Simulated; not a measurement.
# CH7AlS2Si: results and run times by method

CH7AlS2Si has 12 atoms, and is taken here as neutral and with spin multiplicity 1. A run at the CCSD(T)/def2-TZVPP level (297 basis functions) needed 2.6 min, on 4 threads of a virtual AMD Turin. Every run below took under five minutes.

Neighbour distances include: Si–S 2.08 to 2.20 Å, Al–S 2.30 to 2.46 Å, C–S 1.82 Å, Si–H 1.48 Å. Single points, run with an electronic-structure code. Hardware for each run: 4 threads of a virtual AMD Turin.

| Method | Basis | Energy (hartree) | Correlation energy (hartree) | HOMO–LUMO gap (eV) | Dipole (D) | Wall time | Notes |
| --- | --- | --- | --- | --- | --- | --- | --- |
| LDA | def2-TZVPP (297 functions) | −1365.41677 | – | 4.40 | – | 2.1 s |  |
| BLYP-D4 | def2-TZVPP (297 functions) | −1370.76485 | – | 4.58 | – | 3.0 s |  |
| B97M-V | def2-TZVPP (297 functions) | −1370.45800 | – | 5.19 | – | 8.0 s |  |
| r²SCAN-D4 | def2-TZVPP (297 functions) | −1370.65467 | – | 5.16 | 3.50 | 5.5 s | also forces |
| HSE06-D4 | def2-TZVPP (297 functions) | −1370.19845 | – | 5.80 | – | 4.4 s |  |
| LC-ωPBE | def2-TZVPP (297 functions) | −1370.35652 | – | 11.31 | – | 3.6 s |  |
| PBE0-D4 | def2-TZVPP (297 functions) | −1370.22949 | – | 6.56 | – | 5.0 s |  |
| PBE-QIDH | def2-TZVPP (297 functions) | −1369.87092 | – | – | – | 8.0 s | 21 frozen orbitals |
| MP2 | def2-QZVPP (547 functions) | −1368.85640 | −0.80142 | – | – | 35 s | 21 frozen orbitals |
| RPA@PBE | def2-TZVPP (297 functions) | −1369.25952 | −1.31497 | – | – | 7.0 s | 21 frozen orbitals |
| CCSD(T) | def2-TZVPP (297 functions) | −1368.86105 | −0.84624 | – | – | 2.6 min | 21 frozen orbitals |

On like hardware and at like settings, PBE-QIDH/def2-TZVPP took about 3.9 times as long as LDA/def2-TZVPP, RPA@PBE/def2-TZVPP about 3.4 times and CCSD(T)/def2-TZVPP about 77 times. No ratio to LDA/def2-TZVPP is drawn for r²SCAN-D4/def2-TZVPP or MP2/def2-QZVPP, since the runs differ in settings.

Times are wall-clock times, each measured once on a shared host, where other jobs can slow it. The times of the program are those of a development build of December 2026. Unless noted, its times include a search for a lower state from other starts. Results belong to these settings; their convergence is not shown here.
